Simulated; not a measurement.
# Timings for InBSi2H3F: HF and r²SCAN

InBSi2H3F has 8 atoms, and is taken here as neutral and with spin multiplicity 1. A run at the r²SCAN-D4/def2-SVP level (105 basis functions) finished in 2.4 s, on 2 threads of an Intel Xeon Platinum 8375C (Ice Lake). Every run below took under ten seconds.

Neighbour distances include: In–Si 2.91 Å, In–F 2.13 Å, B–Si 1.87 to 1.89 Å, Si–H 1.47 to 1.49 Å. Single points, computed with an electronic-structure code. Each one ran with 2 threads of an Intel Xeon Platinum 8375C (Ice Lake).

| Method | Basis | Energy (hartree) | HOMO–LUMO gap (eV) | Wall time | Notes |
| --- | --- | --- | --- | --- | --- |
| r²SCAN-D4 | def2-SVP (105 functions) | −895.23499 | 1.88 | 2.4 s | no search from other starts; core potential |
| HF | STO-3G (58 functions) | −6378.01079 | – | 1.7 s |  |

No cost ratio is given, since the runs differ in settings.

The r²SCAN-D4/def2-SVP run was launched with `dft run input.yaml --threads 2 --pin off --max-ram 4350MiB --events-out events.jsonl --progress --plain --runs-dir runs`.

Times are wall-clock times, each measured once on a shared host, where other jobs can slow it. The program was a development build of December 2026, and later builds may differ in speed. Unless noted, its times include a search for a lower state from other starts. Results belong to these settings; their convergence is not shown here.
